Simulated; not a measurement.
# AlSiH7O at 2 levels of theory: results, times and hardware

AlSiH7O has 10 atoms, and is taken here as neutral and with spin multiplicity 1. A geometry optimisation at the B3LYP-D4/6-31G* level (67 basis functions) finished in 23 s, on 1 thread of an Intel Xeon Platinum 8488C (Sapphire Rapids). Every run below took under a minute.

Neighbour distances at the start: Al–Si 2.35 Å, Si–H 1.50 Å, Al–H 1.59 Å, O–H 0.97 to 0.99 Å. No bond of normal length joins AlSiH5 and H2O, which come within 2.05 Å. Geometry optimisation, computed with an electronic-structure code. Settings: 6-31G* (67 functions). B3LYP-D4 took 23 s on 1 thread of an Intel Xeon Platinum 8488C (Sapphire Rapids). Result: energy −611.36291 hartree, dipole 4.53 D.

Neighbour distances at the start: Al–Si 2.35 Å, Si–H 1.50 to 1.51 Å, Al–H 1.59 Å, O–H 0.97 to 0.99 Å. No bond of normal length joins AlSiH5 and H2O, which come within 2.12 Å. Geometry optimisation, run with an electronic-structure code. Settings: def2-SVP (85 functions). r²SCAN-D4 took 13 s on 2 threads of an Intel Xeon 6975P-C (Granite Rapids). Result: energy −611.02528 hartree, dipole 4.80 D.

The B3LYP-D4/6-31G* run was launched with `dft run input.yaml --threads 1 --pin off --max-ram 2048MiB --backend cpu --events-out ev --progress --plain --runs-dir out`.

Times are wall-clock times, each measured once on a host shared with other jobs, which makes it rough. The times of the program are those of a development build of December 2026. Unless noted, its times include a search for a lower state from other starts. Results belong to these settings; their convergence is not shown here.
